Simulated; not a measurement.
CAl2 at 12 levels of theory: results, times and hardware

CAl2 has 3 atoms, and is taken here with a charge of +1 and with spin multiplicity 2. A run at the CCSDTQ/cc-pVDZ level (50 basis functions) needed 5.1 min, on one NVIDIA H100 GPU and 2 threads of an AMD EPYC 7R13 (Zen 3). Every run below took under ten minutes.

Neighbour distances: Al–Al 2.79 Å, Al–C 1.95 Å. Single points, computed with an electronic-structure code.

Method    Basis                   Energy (hartree)  Correlation energy (hartree)  Wall time  Hardware                                            Notes
PBE       cc-pVDZ (50 functions)  −522.15085        –                             22 s       1 thread, AMD EPYC 7R13 (Zen 3)                     unrestricted
r²SCAN    cc-pVDZ (50 functions)  −522.38718        –                             72 s       1 thread, AMD EPYC 7R13 (Zen 3)                     unrestricted
HF        cc-pVDZ (50 functions)  −521.29480        –                             6.5 s      1 thread, AMD EPYC 7R13 (Zen 3)                     unrestricted
B3LYP     cc-pVDZ (50 functions)  −522.51273        –                             17 s       1 thread, AMD EPYC 7R13 (Zen 3)                     unrestricted
PBE0      cc-pVDZ (50 functions)  −522.19350        –                             16 s       1 thread, AMD EPYC 7R13 (Zen 3)                     unrestricted
ωB97M-V   cc-pVDZ (50 functions)  −522.42743        –                             43 s       1 thread, AMD EPYC 7R13 (Zen 3)                     unrestricted
B2PLYP    cc-pVDZ (50 functions)  −522.19474        –                             13 s       1 thread, AMD EPYC 7R13 (Zen 3)                     11 frozen orbitals; unrestricted
RPA@PBE   cc-pVDZ (50 functions)  −521.59124        −0.34139                      25 s       1 thread, AMD EPYC 7R13 (Zen 3)                     11 frozen orbitals; unrestricted
CCSD(T)   cc-pVDZ (50 functions)  −521.46101        −0.20411                      19 s       1 thread, AMD EPYC 7R13 (Zen 3)                     11 frozen orbitals; restricted open-shell
CCSD(T)   cc-pVTZ (98 functions)  −521.51418        −0.23655                      29 s       1 × NVIDIA H100 + 2 threads, AMD EPYC 7R13 (Zen 3)  11 frozen orbitals; restricted open-shell; also forces
CCSDT(Q)  cc-pVDZ (50 functions)  −521.46482        −0.20792                      2.0 min    1 thread, AMD EPYC 7R13 (Zen 3)                     11 frozen orbitals; restricted open-shell
CCSDTQ    cc-pVDZ (50 functions)  −521.46583        −0.20893                      5.1 min    1 × NVIDIA H100 + 2 threads, AMD EPYC 7R13 (Zen 3)  11 frozen orbitals; restricted open-shell

No ratio to PBE/cc-pVDZ is drawn for the higher levels, because of different hardware or settings or searches for a lower state. ⟨S²⟩ of the unrestricted determinant reaches 1.96, against 0.75 for a pure spin state. CCSDTQ/cc-pVDZ lies 4.82 millihartree below CCSD(T)/cc-pVDZ. A busy host probably lengthened the runs of PBE/cc-pVDZ and CCSDTQ/cc-pVDZ.

Another geometry was used too. Neighbour distances: Al–Al 2.68 Å, Al–C 1.90 Å. Single points, computed with an electronic-structure code. Settings: unrestricted. Each one ran with 1 thread of an Arm Neoverse V1.

Method  Basis                    Energy (hartree)  Correlation energy (hartree)  Wall time  Notes
PBE     cc-pVDZ (50 functions)   −522.14656        –                             15 s
MP2     def2-SVP (50 functions)  −521.19941        −0.11174                      9.0 s      11 frozen orbitals

No cost ratio is given, since the runs differ in settings. ⟨S²⟩ of the unrestricted determinant reaches 2.70, against 0.75 for a pure spin state.

The CCSDTQ/cc-pVDZ run was launched with:
    dft run in.yaml --threads 2 --pin off --events-out ev --progress --plain --max-ram 24576MiB --backend cuda --devices 0, --max-vram 18GiB

Each time is the wall time of a single run on a shared host, where other jobs can slow it. Other jobs may have used the GPU too. The program was a development build of December 2026, and later builds may differ in speed. Unless noted, its times include a search for a lower state from other starts. The results hold for the settings shown, and need not be converged.
